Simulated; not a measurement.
# What PBE and CCSD(T) cost for B8Bi

B8Bi has 9 atoms, and is taken here with a charge of −1 and with spin multiplicity 1. A run at the CCSD(T)/def2-SVPD level (192 basis functions) finished in 1.7 min, on 4 threads of an AMD EPYC 7R43 (Zen 3), building on an earlier run. Every run below took under five minutes.

Neighbour distances: B–Bi 2.61 Å, B–B 1.57 Å. Single points, computed with an electronic-structure code. Settings: no search from other starts; core potential; started from an earlier run. Each one ran with 4 threads of an AMD EPYC 7R43 (Zen 3).

| Method | Basis | Energy (hartree) | Correlation energy (hartree) | HOMO–LUMO gap (eV) | Wall time | Notes |
| --- | --- | --- | --- | --- | --- | --- |
| PBE-D4 | def2-TZVPD (352 functions) | −413.10520 | – | 2.21 | 8.0 s | also forces |
| r²SCAN-D4 | def2-TZVPD (352 functions) | −413.33940 | – | 2.47 | 11 s |  |
| PBE0-D4 | def2-TZVPD (352 functions) | −413.09117 | – | 3.63 | 14 s |  |
| r²SCAN0-D4 | def2-TZVPD (352 functions) | −413.25253 | – | 3.78 | 17 s |  |
| r²SCANh-D4 | def2-TZVPD (352 functions) | −413.30407 | – | 3.00 | 16 s |  |
| PBE-QIDH | def2-TZVPD (352 functions) | −412.81595 | – | – | 24 s | 12 frozen orbitals |
| MP2 | def2-TZVPD (352 functions) | −412.11743 | −1.29378 | – | 23 s | 12 frozen orbitals |
| CCSD(T) | def2-SVPD (192 functions) | −411.52902 | −0.92612 | – | 1.7 min | 12 frozen orbitals |

No ratio to PBE-D4/def2-TZVPD is drawn for the higher levels, since the runs differ in settings.

The CCSD(T)/def2-SVPD run was launched with `dft run in.yaml --threads 4 --pin off --events-out ev --progress --plain --max-ram 4787MiB`.

Each time is the wall time of a single run on a host shared with other jobs, which makes it rough. The times of the program are those of a development build of December 2026. Results belong to these settings; their convergence is not shown here.
